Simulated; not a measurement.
The cost of calculations on CH5BOSi

CH5BOSi has 9 atoms, and is taken here as neutral and with spin multiplicity 1. A run at the CCSD(T)/def2-TZVPP level (205 basis functions) needed 62 s, on 2 threads of an Arm Neoverse V2. Every run below took under five minutes.

Neighbour distances include: Si–O 1.75 Å, Si–C 1.86 Å, B–Si 1.90 Å, B–O 1.34 Å. Single points, computed with an electronic-structure code. Settings: def2-TZVPP (205 functions). Each run used 2 threads of an Arm Neoverse V2.

Method     Energy (hartree)  Correlation energy (hartree)  HOMO–LUMO gap (eV)  Wall time  Notes
PBE-D4     −430.44809        –                             –                   2.1 s
r²SCAN-D4  −430.66858        –                             –                   4.4 s
B3LYP-D4   −430.81182        –                             –                   2.6 s
PBE0-D4    −430.48706        –                             5.95                2.6 s
ωB97M-V    −430.69223        –                             –                   9.0 s
CCSD(T)    −430.03797        −0.68861                      –                   62 s       8 frozen orbitals

At the same numerical settings on the same kind of machine, r²SCAN-D4 took about 2.1 times as long as PBE-D4, ωB97M-V about 4.3 times and CCSD(T) about 29 times.

The CCSD(T) run was launched with:
    dft run in.yaml --threads 2 --pin off --events-out ev --progress --plain --max-ram 4352MiB

Times are wall-clock times, each measured once on a shared host, where other jobs can slow it. The times of the program are those of a development build of December 2026. Unless noted, its times include a search for a lower state from other starts. Results belong to these settings; their convergence is not shown here.
